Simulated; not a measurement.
# What PBE and r²SCAN cost for PdP3

The system is a crystal of composition PdP3. A run at the r²SCAN level (16 atoms, 6×6×6 k mesh) finished in 35 s, on 1 thread of an Intel Xeon 6975P-C (Granite Rapids). Every run below took under a minute.

Starting cell: 16 atoms, space group Im-3, edges of 7.121 Å, angles of 109.5°, 17.37 Å³ per atom. Relaxation of the atoms, run with an electronic-structure code. Further output: populations and field gradients. Settings: plane waves to 420 eV with PAW; a 6×6×6 k mesh; no spin polarisation. PBE took 34 s on 1 thread of an Intel Xeon 6975P-C (Granite Rapids). Result: no gap.

Cell: 16 atoms, space group Im-3, edges of 7.121 Å, angles of 109.5°, 17.37 Å³ per atom. Single point with forces, stress, populations and field gradients, run with an electronic-structure code. Settings: plane waves to 500 eV with PAW; a 6×6×6 k mesh; no spin polarisation. r²SCAN took 35 s on 1 thread of an Intel Xeon 6975P-C (Granite Rapids). Result: no gap, pressure −1.9 GPa, largest force 0.181 eV/Å.

The r²SCAN run was launched with `dft run input.yaml --threads 1 --pin off --max-ram 2560MiB --backend cpu --events-out ev --progress --plain --runs-dir out`.

Each time is the wall time of a single run on a shared host, where other jobs can slow it. The program was a development build of December 2026, and later builds may differ in speed. The results hold for the settings shown, and need not be converged.
